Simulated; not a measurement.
# C4H6NiO2: results and run times by method

C4H6NiO2 has 13 atoms, and is taken here as neutral and with spin multiplicity 1. A run at the CCSD(T)/def2-SVP level (145 basis functions) needed 1.7 min, on 4 threads of an Arm Neoverse N1, building on an earlier run.

Neighbour distances: Ni–C 1.77 to 1.98 Å, C–O 1.14 Å, C–H 1.10 Å. Single points, run with an electronic-structure code. Settings: no search from other starts. Hardware for each run: 4 threads of an Arm Neoverse N1.

| Method | Basis | Energy (hartree) | Correlation energy (hartree) | HOMO–LUMO gap (eV) | Dipole (D) | Wall time | Notes |
| --- | --- | --- | --- | --- | --- | --- | --- |
| PBE-D4 | def2-TZVP (267 functions) | −1814.39368 | – | 2.59 | – | 6.0 s | started from an earlier run |
| r²SCAN-D4 | def2-TZVP (267 functions) | −1814.79280 | – | 2.90 | 0.02 | 14 s | started from an earlier run; also forces |
| HF | 6-31G (93 functions) | −1811.02742 | – | 10.52 | – | 1.2 s |  |
| B3LYP-D4 | 6-31G (93 functions) | −1814.53069 | – | 4.25 | – | 3.1 s |  |
| LC-ωPBE | def2-TZVP (267 functions) | −1814.53831 | – | 9.59 | – | 7.5 s | started from an earlier run |
| PBE0-D4 | def2-TZVP (267 functions) | −1814.34922 | – | 4.86 | – | 10 s | started from an earlier run |
| PBE-QIDH | def2-TZVP (267 functions) | −1814.11218 | – | – | – | 18 s | 11 frozen orbitals; started from an earlier run |
| MP2 | def2-TZVP (267 functions) | −1813.37856 | −1.84556 | – | – | 14 s | 11 frozen orbitals; started from an earlier run |
| RPA@PBE | def2-TZVP (267 functions) | −1814.07451 | −2.71954 | – | – | 17 s | 11 frozen orbitals; started from an earlier run |
| CCSD(T) | def2-SVP (145 functions) | −1812.44017 | −1.47348 | – | – | 1.7 min | 11 frozen orbitals; started from an earlier run |

With matching settings and hardware, B3LYP-D4/6-31G took about 2.4 times as long as HF/6-31G. No ratio to HF/6-31G is drawn for the other higher levels, since the runs differ in settings.

The CCSD(T)/def2-SVP run was launched with `dft run in.yaml --threads 4 --pin off --events-out ev --progress --plain --max-ram 4787MiB`.

Each time is the wall time of a single run on a shared host, where other jobs can slow it. The times of the program are those of a development build of December 2026. The results hold for the settings shown, and need not be converged.
